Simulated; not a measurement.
# How long does B3LYP take for AlN2H6Cl?

AlN2H6Cl has 10 atoms, and is taken here as neutral and with spin multiplicity 1. A geometry optimisation at the B3LYP/6-31G* level (80 basis functions) took 71 s, on 1 thread of an AMD EPYC 7R43 (Zen 3).

Neighbour distances at the start: Al–Cl 2.21 Å, Al–N 1.80 Å, Al–H 1.57 Å, N–H 1.01 to 1.04 Å. No bond of normal length joins AlNH3Cl and NH3, which come within 2.58 Å. Geometry optimisation, run with an electronic-structure code. Settings: 6-31G* (80 functions). B3LYP took 71 s on 1 thread of an AMD EPYC 7R43 (Zen 3). Result: energy −815.88162 hartree, dipole 5.43 D.

Neighbour distances at the start: Al–Cl 2.13 Å, Al–N 1.78 Å, Al–H 1.57 Å, N–H 1.02 to 1.05 Å. No bond of normal length joins AlNH3Cl and NH3, which come within 1.87 Å. Geometry optimisation, computed with an electronic-structure code. Settings: def2-SVP (94 functions). PBE took 23 s on 2 threads of an AMD EPYC 7R43 (Zen 3). Result: energy −815.10419 hartree, dipole 5.01 D.

The B3LYP/6-31G* run was launched with `dft run input.yaml --threads 1 --pin off --max-ram 2048MiB --backend cpu --events-out ev --progress --plain --runs-dir out`.

Times are wall-clock times, each measured once on a host shared with other jobs, which makes it rough. The program was a development build of December 2026, and later builds may differ in speed. Unless noted, its times include a search for a lower state from other starts. Results belong to these settings; their convergence is not shown here.
